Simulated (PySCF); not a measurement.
# The cost of calculations on C2H5O2SSe

C2H5O2SSe (SMILES CS(=O)(=O)C[Se-]) has 11 atoms, and is taken here with a charge of −1 and with spin multiplicity 1. An NMR calculation at the PBE0/aug-pcSseg-1 level (232 basis functions) needed 34 s in PySCF, on 1 thread of an Arm Neoverse V2. Every run below took under a minute.

Neighbour distances: C–Se 1.91 Å, S–O 1.45 Å, C–S 1.81 to 1.82 Å, C–H 1.08 to 1.09 Å. NMR calculations, computed with PySCF 2.14.0 (with in-house routines). Settings: density fitting. Each one ran with 1 thread of an Arm Neoverse V2.
- LDA (pcSseg-1, 158 functions; continuum solvent, chloroform): 11 s; mean C shielding 121.8 ppm, mean H shielding 27.20 ppm, HOMO–LUMO gap 3.93 eV
- B3LYP (ANO-RCC-VDZP, 126 functions; continuum solvent, cyclohexane; also field gradients and a triplet excitation): 26 s; mean C shielding 130.3 ppm, mean H shielding 28.12 ppm, HOMO–LUMO gap 4.76 eV
- PBE0 (aug-pcSseg-1, 232 functions; also field gradients and a triplet excitation): 34 s; mean C shielding 129.3 ppm, mean H shielding 27.67 ppm, HOMO–LUMO gap 3.66 eV

No ratio to LDA/pcSseg-1 is drawn for B3LYP/ANO-RCC-VDZP or PBE0/aug-pcSseg-1, since the runs differ in settings.

Each time is the wall time of a single run on a host shared with other jobs, which makes it rough. Results belong to these settings; their convergence is not shown here.
